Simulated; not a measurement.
The cost of calculations on CH3LiOS

CH3LiOS has 7 atoms, and is taken here as neutral and with spin multiplicity 1. A run at the r²SCAN-D4/def2-SVP level (70 basis functions) needed 1.4 s, on 2 threads of an Arm Neoverse V1. Every run below took under ten seconds.

Neighbour distances include: C–S 1.61 Å, Li–S 2.50 Å, C–O 1.33 Å, Li–O 2.03 Å. Single points, computed with an electronic-structure code. Each run used 2 threads of an Arm Neoverse V1.

Method     Basis                    Energy (hartree)  Wall time  Notes
r²SCAN-D4  def2-SVP (70 functions)  −520.48088        1.4 s      no search from other starts
HF         STO-3G (27 functions)    −513.48583        0.10 s

No ratio is drawn from the two times, since the runs differ in settings.

The r²SCAN-D4/def2-SVP run was launched with:
    dft run input.yaml --threads 2 --pin off --max-ram 4350MiB --events-out events.jsonl --progress --plain --runs-dir runs

Times are wall-clock times, each measured once on a host shared with other jobs, which makes it rough. The times of the program are those of a development build of December 2026. Unless noted, its times include a search for a lower state from other starts. Results belong to these settings; their convergence is not shown here.
